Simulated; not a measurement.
# What PBE and RPA@PBE cost for C2H14B6

C2H14B6 has 22 atoms, and is taken here as neutral and with spin multiplicity 1. A run at the RPA@PBE/def2-TZVP level (332 basis functions) took 14 s, on 4 threads of an Arm Neoverse V2, building on an earlier run. Every run below took under a minute.

Neighbour distances include: C–C 1.53 Å, B–C 1.60 Å, B–B 1.65 to 1.82 Å, C–H 1.10 Å. Single points, computed with an electronic-structure code. Settings: no search from other starts. Each one ran with 4 threads of an Arm Neoverse V2.

| Method | Basis | Energy (hartree) | Correlation energy (hartree) | HOMO–LUMO gap (eV) | Dipole (D) | Wall time | Notes |
| --- | --- | --- | --- | --- | --- | --- | --- |
| PBE-D4 | def2-TZVP (332 functions) | −233.45580 | – | 4.27 | 2.29 | 5.5 s | started from an earlier run; also forces |
| B97M-V | def2-TZVP (332 functions) | −233.90044 | – | 4.73 | – | 21 s | started from an earlier run |
| r²SCAN-D4 | def2-TZVP (332 functions) | −233.66818 | – | 4.67 | – | 8.5 s | started from an earlier run |
| HF | STO-3G (54 functions) | −229.08681 | – | 14.23 | – | 0.25 s |  |
| LC-ωPBE | def2-TZVP (332 functions) | −233.65155 | – | 10.84 | – | 6.5 s | started from an earlier run |
| PBE0-D4 | def2-TZVP (332 functions) | −233.51980 | – | 6.20 | – | 6.5 s | started from an earlier run |
| B2PLYP | def2-TZVP (332 functions) | −233.53714 | – | – | – | 13 s | 8 frozen orbitals; started from an earlier run |
| MP2 | def2-TZVP (332 functions) | −233.04427 | −1.05596 | – | – | 8.0 s | 8 frozen orbitals; started from an earlier run |
| RPA@PBE | def2-TZVP (332 functions) | −233.73913 | −1.81732 | – | – | 14 s | 8 frozen orbitals; started from an earlier run |

No ratio to PBE-D4/def2-TZVP is drawn for the higher levels, since the runs differ in settings.

The RPA@PBE/def2-TZVP run was launched with `dft run in.yaml --threads 4 --pin off --events-out ev --progress --plain --max-ram 4787MiB`.

Each time is the wall time of a single run on a host shared with other jobs, which makes it rough. The times of the program are those of a development build of December 2026. The results hold for the settings shown, and need not be converged.
